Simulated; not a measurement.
# How long does CCSD(T) take for C4H13NSi?

C4H13NSi (SMILES CCC(C)[SiH2]N) has 19 atoms, and is taken here as neutral and with spin multiplicity 1. A run at the CCSD(T)/def2-SVP level (153 basis functions) took 8.7 s, on 4 threads of an AMD EPYC 9R45 (Zen 5). Every run below took under ten seconds.

Neighbour distances include: Si–N 1.75 Å, Si–C 1.91 Å, C–C 1.53 to 1.54 Å, Si–H 1.49 to 1.50 Å. Single points, computed with an electronic-structure code. Hardware for each run: 4 threads of an AMD EPYC 9R45 (Zen 5).

| Method | Basis | Energy (hartree) | Correlation energy (hartree) | Wall time | Notes |
| --- | --- | --- | --- | --- | --- |
| MP2 | def2-TZVPP (379 functions) | −503.60323 | −1.05536 | 3.6 s | 10 frozen orbitals |
| CCSD(T) | def2-SVP (153 functions) | −503.17365 | −0.96794 | 8.7 s | 10 frozen orbitals |

No ratio is drawn from the two times, since the runs differ in settings.

Another geometry was used too. Neighbour distances include: Si–N 1.72 Å, Si–C 1.91 Å, C–C 1.52 to 1.53 Å, Si–H 1.46 to 1.48 Å. Single point, run with an electronic-structure code. Settings: def2-SVP (153 functions); no search from other starts. r²SCAN-D4 took 0.74 s on 4 threads of an AMD EPYC 9R45 (Zen 5). Result: energy −504.11123 hartree.

The CCSD(T)/def2-SVP run was launched with `dft run input.yaml --threads 4 --pin off --max-ram 7830MiB --events-out events.jsonl --progress --plain --runs-dir runs`.

Times are wall-clock times, each measured once on a shared host, where other jobs can slow it. The times of the program are those of a development build of December 2026. Unless noted, its times include a search for a lower state from other starts. The results hold for the settings shown, and need not be converged.
